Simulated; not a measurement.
# What PBE and CCSD(T) cost for C2H7InOS

C2H7InOS has 12 atoms, and is taken here as neutral and with spin multiplicity 1. A run at the CCSD(T)/def2-TZVPP level (283 basis functions) needed 11 s, on one NVIDIA H100 GPU and 2 threads of an AMD EPYC 7R13 (Zen 3). Every run below took under a minute.

Neighbour distances include: In–S 2.82 Å, In–C 2.18 Å, C–S 1.80 to 1.87 Å, C–O 1.39 Å. Single points, computed with an electronic-structure code. Settings: core potential. Each run used one NVIDIA H100 GPU and 2 threads of an AMD EPYC 7R13 (Zen 3).

| Method | Basis | Energy (hartree) | Correlation energy (hartree) | HOMO–LUMO gap (eV) | Dipole (D) | Wall time | Notes |
| --- | --- | --- | --- | --- | --- | --- | --- |
| PBE-D4 | def2-TZVPP (283 functions) | −743.65484 | – | 3.63 | 2.96 | 3.4 s | also forces |
| r²SCAN-D4 | def2-TZVPP (283 functions) | −743.96499 | – | 4.09 | 2.97 | 4.3 s | also forces |
| PBE0-D4 | def2-TZVPP (283 functions) | −743.69577 | – | 5.38 | – | 4.8 s |  |
| ωB97M-V | def2-TZVPP (283 functions) | −743.85797 | – | 8.85 | 2.78 | 8.0 s | also forces |
| ωB97X-V | def2-TZVPP (283 functions) | −743.87593 | – | 9.29 | – | 7.5 s |  |
| B2PLYP | def2-TZVPP (283 functions) | −743.53300 | – | – | – | 4.5 s | 12 frozen orbitals |
| MP2 | def2-QZVPP (533 functions) | −742.76513 | −1.31478 | – | – | 8.0 s | 12 frozen orbitals |
| CCSD(T) | def2-TZVPP (283 functions) | −742.57969 | −1.14938 | – | – | 11 s | 12 frozen orbitals |

No ratio to PBE-D4/def2-TZVPP is drawn for the higher levels, because of different settings or a GPU on a shared host.

The CCSD(T)/def2-TZVPP run was launched with `dft run in.yaml --threads 2 --pin off --events-out ev --progress --plain --max-ram 32768MiB --backend cuda --devices 0, --max-vram 18GiB`.

Each time is the wall time of a single run on a shared host, where other jobs can slow it. Other jobs may have used the GPU too. The times of the program are those of a development build of December 2026. Unless noted, its times include a search for a lower state from other starts. The results hold for the settings shown, and need not be converged.
